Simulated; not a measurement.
# The cost of calculations on Zr7GeO16

The system is a supercell of composition Zr7GeO16 with a charge of −1 per cell. A run at the HSE06 level (24 atoms, 1×1×1 shifted k mesh) finished in 71 s, on one NVIDIA H100 GPU and 2 threads of an AMD EPYC 7R13 (Zen 3), building on an earlier run.

Cell: 24 atoms, edges of 7.358 Å, angles of 121°, 121° and 88.2°, 11.55 Å³ per atom. Single points with forces, computed with an electronic-structure code. Settings: a 1×1×1 shifted k mesh; spin-polarised; total moment held. Each one ran with one NVIDIA H100 GPU and 2 threads of an AMD EPYC 7R13 (Zen 3).

| Method | Basis | Gap (eV) | Largest force (eV/Å) | Net moment (μB) | Wall time | Notes |
| --- | --- | --- | --- | --- | --- | --- |
| PBE | PAW (an earlier set), 550 eV | 0.37 | 0.007 | 1.00 | 22 s |  |
| r²SCAN | PAW (an earlier set), 500 eV | 0.68 | 0.151 | 1.00 | 26 s |  |
| HSE06 | PAW (an earlier set), 420 eV | 1.44 | 0.192 | 1.00 | 71 s | started from an earlier run; also populations, field gradients and analysis of states |

No ratio to PBE is drawn for r²SCAN or HSE06, since the runs differ in settings.

Times are wall-clock times, each measured once on a shared host, where other jobs can slow it. Other jobs may have used the GPU too. The times of the program are those of a development build of December 2026. With spin, its times can include a search for a lower state. Gaps lie between the cell's highest filled and lowest empty level on the k mesh. The 1×1×1 mesh is coarse, and a denser one would cost more. Results belong to these settings; their convergence is not shown here.
